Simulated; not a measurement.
# What PBE and CAM-B3LYP cost for CH8AlNSi

CH8AlNSi (SMILES N[CH2][AlH][SiH3]) has 12 atoms, and is taken here as neutral and with spin multiplicity 1. A geometry optimisation at the CAM-B3LYP-D4/def2-SVP level (104 basis functions) took 35 s, on 2 threads of an AMD EPYC 9R45 (Zen 5). Every run below took under a minute.

Neighbour distances at the start include: Al–Si 2.39 Å, Al–C 1.97 Å, C–N 1.42 Å, Si–H 1.41 to 1.52 Å. Geometry optimisation, run with an electronic-structure code. Settings: def2-SVP (104 functions). CAM-B3LYP-D4 took 35 s on 2 threads of an AMD EPYC 9R45 (Zen 5). Result: energy −629.29650 hartree, dipole 3.91 D.

Neighbour distances at the start include: Al–Si 2.39 Å, Al–C 1.97 Å, C–N 1.42 Å, Si–H 1.41 to 1.52 Å. Geometry optimisation, computed with an electronic-structure code. Settings: def2-SVP (104 functions). PBE-D4 took 35 s on 4 threads of an Arm Neoverse V2. Result: energy −628.92140 hartree, dipole 3.98 D.

The CAM-B3LYP-D4 run was launched with `dft run input.yaml --threads 2 --pin off --max-ram 3072MiB --backend cpu --events-out ev --progress --plain --runs-dir out`.

Times are wall-clock times, each measured once on a shared host, where other jobs can slow it. The times of the program are those of a development build of December 2026. Unless noted, its times include a search for a lower state from other starts. Results belong to these settings; their convergence is not shown here.
